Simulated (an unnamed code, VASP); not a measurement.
# Sr4Te4: PBE and r²SCAN

The system is a slab of composition Sr4Te4. A relaxation of the atoms at the r²SCAN level (8 atoms, 6×6×1 k mesh) took 79 s in the unnamed code, on 4 threads of an Intel Xeon at 2.7 GHz.

Starting cell: 8 atoms, edges of 4.743, 4.743 and 24.062 Å, angles of 90°. Relaxation of the atoms, computed with the unnamed code. Further output: fields on a grid. Settings: plane waves to 500 eV with PAW (an earlier set); a 6×6×1 k mesh; no spin polarisation. r²SCAN took 79 s on 4 threads of an Intel Xeon at 2.7 GHz. Result: gap 2.30 eV.

Another structure of this composition, at the start: 8 atoms, edges of 4.751, 4.751 and 24.079 Å, angles of 90°. Relaxation of the atoms, computed with VASP 6.6.1. Settings: plane waves to 450 eV with PAW (Sr_sv, Te); a 6×6×1 k mesh; no spin polarisation. PBE result: gap 1.90 eV.

The r²SCAN run was launched with `dft run input.yaml --threads 4 --pin off --max-ram 12288MiB --backend cpu --events-out ev --progress --plain --runs-dir out`.

Times are wall-clock times, each measured once on a host shared with other jobs, which makes it rough. The times of the unnamed code are those of a development build of December 2026. Gaps lie between the cell's highest filled and lowest empty level on the k mesh. Results belong to these settings; their convergence is not shown here.
